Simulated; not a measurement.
# Timings for Y2TeBr2: PBE and r²SCAN

The system is a crystal of composition Y2TeBr2. A run at the r²SCAN level (10 atoms, 12×12×2 k mesh) needed 2.4 min, on 1 thread of an Intel Xeon at 2.7 GHz. Every run below took under five minutes.

Cell: 10 atoms, space group P6_3/mmc, edges of 4.020, 4.020 and 23.147 Å, angles of 90°, 90° and 120°, 32.40 Å³ per atom. Single points with forces and stress, run with an electronic-structure code. Settings: no spin polarisation. Each run used 1 thread of an Intel Xeon at 2.7 GHz.
- PBE (plane waves to 420 eV with PAW; 6×6×1 mesh): 15 s; no gap, pressure 0.1 GPa, largest force 0.080 eV/Å
- r²SCAN (plane waves to 500 eV with PAW; 12×12×2 mesh): 2.4 min; no gap, pressure −0.3 GPa, largest force 0.065 eV/Å

No cost ratio is given, since the runs differ in settings.

The r²SCAN run was launched with `dft run input.yaml --threads 1 --pin off --max-ram 2560MiB --backend cpu --events-out ev --progress --plain --runs-dir out`.

Times are wall-clock times, each measured once on a host shared with other jobs, which makes it rough. The program was a development build of December 2026, and later builds may differ in speed. Results belong to these settings; their convergence is not shown here.
